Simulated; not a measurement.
# Timings for CH8Sn2: PBE, PBE0 and more

CH8Sn2 has 11 atoms, and is taken here with a charge of +1 and with spin multiplicity 2. A run at the PBE0-D4/def2-TZVP level (179 basis functions) finished in 6.5 s, on 4 threads of an Intel Xeon at 2.7 GHz, building on an earlier run. Every run below took under ten seconds.

Neighbour distances: Sn–C 2.15 Å, Sn–H 1.72 Å, C–H 1.10 Å. Single points, computed with an electronic-structure code. Settings: def2-TZVP (179 functions); unrestricted; no search from other starts; core potential; started from an earlier run. Each one ran with 4 threads of an Intel Xeon at 2.7 GHz.

| Method | Energy (hartree) | Wall time |
| --- | --- | --- |
| PBE-D4 | −471.05179 | 3.5 s |
| r²SCAN-D4 | −471.25764 | 7.5 s |
| PBE0-D4 | −471.08082 | 6.5 s |

No ratio to PBE-D4 is drawn for r²SCAN-D4 or PBE0-D4, because of a start from an earlier run.

The PBE0-D4 run was launched with `dft run in.yaml --threads 4 --pin off --events-out ev --progress --plain --max-ram 3916MiB`.

Each time is the wall time of a single run on a host shared with other jobs, which makes it rough. The times of the program are those of a development build of December 2026. The results hold for the settings shown, and need not be converged.
